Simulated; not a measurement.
# How long does CCSD(T) take for CH6BNO?

CH6BNO has 10 atoms, and is taken here as neutral and with spin multiplicity 1. A run at the CCSD(T)/def2-TZVPP level (208 basis functions) took 59 s, on 4 threads of an Intel Xeon at 2.5 GHz. Every run below took under five minutes.

Neighbour distances include: B–O 1.58 Å, C–N 1.43 Å, B–N 1.33 Å, O–H 0.97 to 1.08 Å. The geometry comes from a search for a transition state. Single points, run with an electronic-structure code. Each run used 4 threads of an Intel Xeon at 2.5 GHz.

| Method | Basis | Energy (hartree) | Correlation energy (hartree) | HOMO–LUMO gap (eV) | Wall time | Notes |
| --- | --- | --- | --- | --- | --- | --- |
| LDA | def2-TZVPP (208 functions) | −194.95231 | – | – | 1.9 s |  |
| PBE-D4 | def2-TZVPP (208 functions) | −196.36823 | – | – | 2.6 s |  |
| B97M-V | def2-TZVPP (208 functions) | −196.57958 | – | – | 8.1 s |  |
| r²SCAN-D4 | def2-TZVPP (208 functions) | −196.49541 | – | – | 4.5 s |  |
| HF | STO-3G (26 functions) | −192.80116 | – | – | 0.31 s |  |
| B3LYP-D4 | def2-TZVPP (208 functions) | −196.62592 | – | – | 4.3 s |  |
| PBE0-D4 | def2-TZVPP (208 functions) | −196.37865 | – | 7.22 | 4.1 s |  |
| ωB97M-V | def2-TZVPP (208 functions) | −196.52069 | – | – | 8.0 s |  |
| B2PLYP | def2-TZVPP (208 functions) | −196.44882 | – | – | 6.5 s | 4 frozen orbitals |
| MP2 | def2-QZVPP (408 functions) | −196.21898 | −0.80681 | – | 25 s | 4 frozen orbitals |
| RPA@PBE | def2-TZVPP (208 functions) | −196.57102 | −1.21186 | – | 7.0 s | 4 frozen orbitals |
| CCSD(T) | def2-TZVPP (208 functions) | −196.21304 | −0.81034 | – | 59 s | 4 frozen orbitals |

On like hardware and at like settings, B2PLYP/def2-TZVPP took about 2.5 times as long as PBE-D4/def2-TZVPP, RPA@PBE/def2-TZVPP about 2.7 times and CCSD(T)/def2-TZVPP about 22 times. No ratio to PBE-D4/def2-TZVPP is drawn for MP2/def2-QZVPP, since the runs differ in settings.

The CCSD(T)/def2-TZVPP run was launched with `dft run in.yaml --threads 4 --pin off --events-out ev --progress --plain --max-ram 9574MiB`.

Times are wall-clock times, each measured once on a shared host, where other jobs can slow it. The times of the program are those of a development build of December 2026. Unless noted, its times include a search for a lower state from other starts. The results hold for the settings shown, and need not be converged.
